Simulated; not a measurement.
Timings for BGe2H4F: HF and r²SCAN

BGe2H4F (SMILES F[BH2-][Ge+]=[GeH2]) has 8 atoms, and is taken here as neutral and with spin multiplicity 1. A run at the r²SCAN-D4/def2-SVP level (112 basis functions) finished in 1.1 s, on 2 threads of an Intel Xeon 6975P-C (Granite Rapids). Every run below took under ten seconds.

Neighbour distances include: Ge–Ge 2.42 Å, B–Ge 2.12 Å, B–F 1.47 Å, Ge–H 1.63 to 1.76 Å. Single points, run with an electronic-structure code. Each one ran with 2 threads of an Intel Xeon 6975P-C (Granite Rapids).

Method     Basis                     Energy (hartree)  HOMO–LUMO gap (eV)  Wall time  Notes
r²SCAN-D4  def2-SVP (112 functions)  −4280.38328       2.77                1.1 s      no search from other starts
HF         STO-3G (50 functions)     −4228.12956       –                   0.20 s

No cost ratio is given, since the runs differ in settings.

The r²SCAN-D4/def2-SVP run was launched with:
    dft run input.yaml --threads 2 --pin off --max-ram 4350MiB --events-out events.jsonl --progress --plain --runs-dir runs

Each time is the wall time of a single run on a shared host, where other jobs can slow it. The program was a development build of December 2026, and later builds may differ in speed. Unless noted, its times include a search for a lower state from other starts. Results belong to these settings; their convergence is not shown here.
